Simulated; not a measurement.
# What PBE and r²SCAN cost for CrGe

The system is a crystal of composition CrGe. A run at the r²SCAN level (4 atoms, 12×12×8 k mesh) needed 9.9 s, on 1 thread of an AMD EPYC 9R45 (Zen 5). Every run below took under a minute.

Cell: 4 atoms, space group P4/nmm, edges of 3.137, 3.137 and 5.407 Å, angles of 90°, 13.30 Å³ per atom. Single points with forces and stress, run with an electronic-structure code. Settings: a 12×12×8 k mesh; no spin polarisation. Each run used 1 thread of an AMD EPYC 9R45 (Zen 5).
- PBE (plane waves to 420 eV with PAW; also bands on a path, DOS, Bader charges, populations and fields on a grid): 31 s; no gap, pressure 0.0 GPa, largest force 0.004 eV/Å
- r²SCAN (plane waves to 500 eV with PAW): 9.9 s; no gap, pressure −4.8 GPa, largest force 0.045 eV/Å

No ratio is drawn from the two times, since the runs differ in settings.

The r²SCAN run was launched with `dft run input.yaml --threads 1 --pin off --max-ram 2560MiB --backend cpu --events-out ev --progress --plain --runs-dir out`.

Each time is the wall time of a single run on a shared host, where other jobs can slow it. The program was a development build of December 2026, and later builds may differ in speed. The results hold for the settings shown, and need not be converged.
